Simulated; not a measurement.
C18H38S at 10 levels of theory: results, times and hardware

C18H38S (SMILES CCCCCCCCCCCCCCCCCCS) has 57 atoms, and is taken here as neutral and with spin multiplicity 1. A run at the RPA@PBE/def2-SVP level (460 basis functions) took 6.0 s, on one NVIDIA H100 GPU and 2 threads of an AMD EPYC 7R13 (Zen 3), building on an earlier run.

Neighbour distances: C–S 1.84 Å, C–C 1.53 to 1.54 Å, S–H 1.36 Å, C–H 1.11 to 1.12 Å. Single points, run with an electronic-structure code. Settings: no search from other starts. Each one ran with one NVIDIA H100 GPU and 2 threads of an AMD EPYC 7R13 (Zen 3).

Method     Basis                      Energy (hartree)  Correlation energy (hartree)  HOMO–LUMO gap (eV)  Dipole (D)  Wall time  Notes
PBE-D4     def2-TZVP (823 functions)  −1106.12578       –                             5.06                1.73        6.0 s      density fitting; started from an earlier run; also forces
B97M-V     def2-TZVP (823 functions)  −1107.18373       –                             5.59                –           7.0 s      density fitting; started from an earlier run
r²SCAN-D4  def2-TZVP (823 functions)  −1106.79940       –                             5.67                1.83        7.0 s      density fitting; started from an earlier run; also forces
HF         6-31G (251 functions)      −1100.92985       –                             14.50               –           2.3 s
B3LYP-D4   6-31G (251 functions)      −1106.89473       –                             7.41                –           3.3 s
PBE0-D4    def2-TZVP (823 functions)  −1106.29184       –                             7.22                –           3.5 s      density fitting; started from an earlier run
ωB97M-V    def2-TZVP (823 functions)  −1106.82875       –                             11.15               –           8.0 s      density fitting; started from an earlier run
PBE-QIDH   def2-TZVP (823 functions)  −1106.03774       –                             –                   –           6.0 s      23 frozen orbitals; density fitting; started from an earlier run
MP2        def2-SVP (460 functions)   −1103.39610       −2.73319                      –                   –           3.8 s      23 frozen orbitals; started from an earlier run
RPA@PBE    def2-SVP (460 functions)   −1105.10310       −4.57231                      –                   –           6.0 s      23 frozen orbitals; started from an earlier run

No ratio to PBE-D4/def2-TZVP is drawn for the higher levels, because of different settings or a start from an earlier run.

The RPA@PBE/def2-SVP run was launched with:
    dft run in.yaml --threads 2 --pin off --events-out ev --progress --plain --max-ram 22528MiB --backend cuda --devices 0, --max-vram 18GiB

Each time is the wall time of a single run on a shared host, where other jobs can slow it. Other jobs may have used the GPU too. The program was a development build of December 2026, and later builds may differ in speed. Results belong to these settings; their convergence is not shown here.
